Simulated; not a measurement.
# The cost of calculations on LaHf31O64

The system is a supercell of composition LaHf31O64 with a charge of −1 per cell. A run at the HSE06 level (96 atoms, 1×1×1 k mesh) took 22 s, on one NVIDIA H100 GPU and 4 threads of an AMD EPYC 7R13 (Zen 3), building on an earlier run.

Cell: 96 atoms, edges of 10.323, 10.425 and 10.705 Å, angles of 90°, 99.7° and 90°, 11.83 Å³ per atom. Single points with forces, run with an electronic-structure code. Settings: a 1×1×1 k mesh; no spin polarisation. Each one ran with one NVIDIA H100 GPU and 4 threads of an AMD EPYC 7R13 (Zen 3).

| Method | Basis | Gap (eV) | Largest force (eV/Å) | Wall time | Notes |
| --- | --- | --- | --- | --- | --- |
| PBE | PAW (an earlier set), 420 eV | 4.04 | 0.021 | 3.7 s | started from an earlier run |
| r²SCAN | PAW (an earlier set), 500 eV | 4.53 | 0.271 | 3.5 s |  |
| HSE06 | PAW (an earlier set), 420 eV | 5.63 | 0.255 | 22 s | started from an earlier run; also populations and analysis of states |

No ratio to PBE is drawn for r²SCAN or HSE06, since the runs differ in settings. From PBE to HSE06 the gap goes from 4.04 to 5.63 eV.

Another structure of this composition, at the start: 96 atoms, edges of 10.192, 10.353 and 10.541 Å, angles of 90°, 99.6° and 90°, 11.42 Å³ per atom. Relaxation of the atoms, computed with an electronic-structure code. Further output: populations and analysis of states. Settings: plane waves to 420 eV with PAW; a 1×1×1 shifted k mesh; no spin polarisation; symmetry off. HSE06 took 2.3 min on one NVIDIA GB300 GPU and 8 threads of an Arm Neoverse V2. Result: gap 5.99 eV.

The HSE06 (relaxation) run was launched with `dft run in.yaml --threads 8 --pin off --max-ram 118750MiB --runs-dir r --events-out ev --progress --plain --backend cuda --devices 0,`.

Each time is the wall time of a single run on a shared host, where other jobs can slow it. Other jobs may have used the GPU too. The program was a development build of December 2026, and later builds may differ in speed. Gaps lie between the cell's highest filled and lowest empty level on the k mesh. Results belong to these settings; their convergence is not shown here.
